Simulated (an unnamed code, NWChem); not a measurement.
# C2H3AlF2: results and run times by method

C2H3AlF2 has 8 atoms, and is taken here as neutral and with spin multiplicity 1. A run at the MP2/def2-TZVPP level (208 basis functions) took 4.5 s in the unnamed code, on 1 thread of an Intel Xeon 6975P-C (Granite Rapids).

Neighbour distances include: Al–F 1.68 Å, Al–C 1.96 Å, C–F 1.41 Å, C–C 1.31 Å. Single points, run with the unnamed code. Each one ran with 1 thread of an Intel Xeon 6975P-C (Granite Rapids).
- PBE0 (def2-TZVPD, 224 functions; also forces): 8.1 s; energy −519.90395 hartree, HOMO–LUMO gap 7.66 eV, dipole 3.08 D
- MP2 (def2-TZVPP, 208 functions; 9 frozen orbitals): 4.5 s; energy −519.34790 hartree, correlation energy −0.89420 hartree
- CCSD(T) (def2-SVP, 89 functions; 9 frozen orbitals): 6.0 s; energy −518.76971 hartree, correlation energy −0.74215 hartree

No ratio to PBE0/def2-TZVPD is drawn for MP2/def2-TZVPP or CCSD(T)/def2-SVP, since the runs differ in settings.

Another geometry was used too. Neighbour distances include: Al–F 1.64 Å, Al–C 1.98 Å, C–F 1.35 Å, C–C 1.33 Å. Single points with forces, run with NWChem 7.3.0. Each run used 1 thread of an Intel Xeon 6975P-C (Granite Rapids).
- r²SCAN (def2-SVP, 89 functions): energy −519.72157 hartree, HOMO–LUMO gap 5.03 eV, dipole 2.67 D
- B3LYP (6-31G*, 85 functions; Cartesian functions): energy −520.17139 hartree, HOMO–LUMO gap 6.03 eV, dipole 2.68 D

The MP2/def2-TZVPP run was launched with `dft run input.yaml --threads 1 --pin off --max-ram 2610MiB --events-out events.jsonl --progress --plain --runs-dir runs`.

Each time is the wall time of a single run on a shared host, where other jobs can slow it. The times of the unnamed code are those of a development build of December 2026. Unless noted, its times include a search for a lower state from other starts. The results hold for the settings shown, and need not be converged.
